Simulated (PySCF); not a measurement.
# C7H14SSi2: results and run times by method

C7H14SSi2 (SMILES Cc1ccc([SiH2]CC[SiH3])s1) has 24 atoms, and is taken here as neutral and with spin multiplicity 1. An NMR calculation at the PBE0/6-31G* level (180 basis functions) finished in 27 s in PySCF, on 1 thread of an Intel Xeon 6975P-C (Granite Rapids). Every run below took under a minute.

Neighbour distances include: C–S 1.73 to 1.74 Å, Si–C 1.87 to 1.90 Å, C–C 1.36 to 1.53 Å, Si–H 1.46 to 1.47 Å. NMR calculation, run with PySCF 2.14.0 (with in-house routines). Settings: 6-31G* (180 functions); density fitting. PBE0 took 27 s on 1 thread of an Intel Xeon 6975P-C (Granite Rapids). Result: mean C shielding 116.5 ppm, mean H shielding 29.04 ppm, HOMO–LUMO gap 6.04 eV.

Another geometry was used too. Neighbour distances include: C–S 1.72 to 1.75 Å, Si–C 1.86 to 1.91 Å, C–C 1.36 to 1.58 Å, Si–H 1.45 Å. Single point, run with PySCF 2.14.0 (with in-house routines). Settings: 6-31G* (180 functions); density fitting. PBE took 31 s on 1 thread of an Intel Xeon 6975P-C (Granite Rapids). Result: energy −1251.41650 hartree, HOMO–LUMO gap 4.09 eV, dipole 1.50 D.

Times are wall-clock times, each measured once on a shared host, where other jobs can slow it. Results belong to these settings; their convergence is not shown here.
